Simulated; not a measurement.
# H3Te: results and run times by method

H3Te has 4 atoms, and is taken here as neutral and with spin multiplicity 2. A run at the CCSDT(Q)/def2-SVPD level (59 basis functions) took 13 s, on one NVIDIA H100 GPU and 2 threads of an AMD EPYC 7R13 (Zen 3). Every run below took under a minute.

Neighbour distances: Te–H 1.66 to 1.94 Å. Single points, run with an electronic-structure code. Settings: def2-SVPD (59 functions); unrestricted; core potential.

| Method | Energy (hartree) | Correlation energy (hartree) | Wall time | Hardware | Notes |
| --- | --- | --- | --- | --- | --- |
| LDA | −269.27180 | – | 1.2 s | 1 thread, AMD EPYC 7R13 (Zen 3) |  |
| PBE | −269.68646 | – | 2.5 s | 1 thread, AMD EPYC 7R13 (Zen 3) |  |
| r²SCAN | −269.80369 | – | 5.5 s | 1 thread, AMD EPYC 7R13 (Zen 3) |  |
| HF | −268.61681 | – | 1.2 s | 1 thread, AMD EPYC 7R13 (Zen 3) |  |
| B3LYP | −269.79310 | – | 2.0 s | 1 thread, AMD EPYC 7R13 (Zen 3) |  |
| PBE0 | −269.70376 | – | 1.9 s | 1 thread, AMD EPYC 7R13 (Zen 3) |  |
| ωB97M-V | −269.64278 | – | 7.5 s | 1 thread, AMD EPYC 7R13 (Zen 3) |  |
| B2PLYP | −269.40011 | – | 2.2 s | 1 thread, AMD EPYC 7R13 (Zen 3) | 9 frozen orbitals |
| RPA@PBE | −268.85657 | −0.26118 | 4.1 s | 1 thread, AMD EPYC 7R13 (Zen 3) | 9 frozen orbitals |
| CCSD(T) | −268.77414 | −0.15733 | 4.2 s | 1 thread, AMD EPYC 7R13 (Zen 3) | 9 frozen orbitals |
| CCSDT(Q) | −268.77539 | −0.15858 | 13 s | 1 × NVIDIA H100 + 2 threads, AMD EPYC 7R13 (Zen 3) | 9 frozen orbitals |

No ratio to PBE is drawn for the higher levels, because of different hardware or searches for a lower state. CCSDT(Q) lies 1.25 millihartree below CCSD(T). A busy host probably lengthened the run of CCSDT(Q).

The CCSDT(Q) run was launched with `dft run in.yaml --threads 2 --pin off --events-out ev --progress --plain --max-ram 24576MiB --backend cuda --devices 0, --max-vram 18GiB`.

Times are wall-clock times, each measured once on a host shared with other jobs, which makes it rough. Other jobs may have used the GPU too. The program was a development build of December 2026, and later builds may differ in speed. Unless noted, its times include a search for a lower state from other starts. The results hold for the settings shown, and need not be converged.
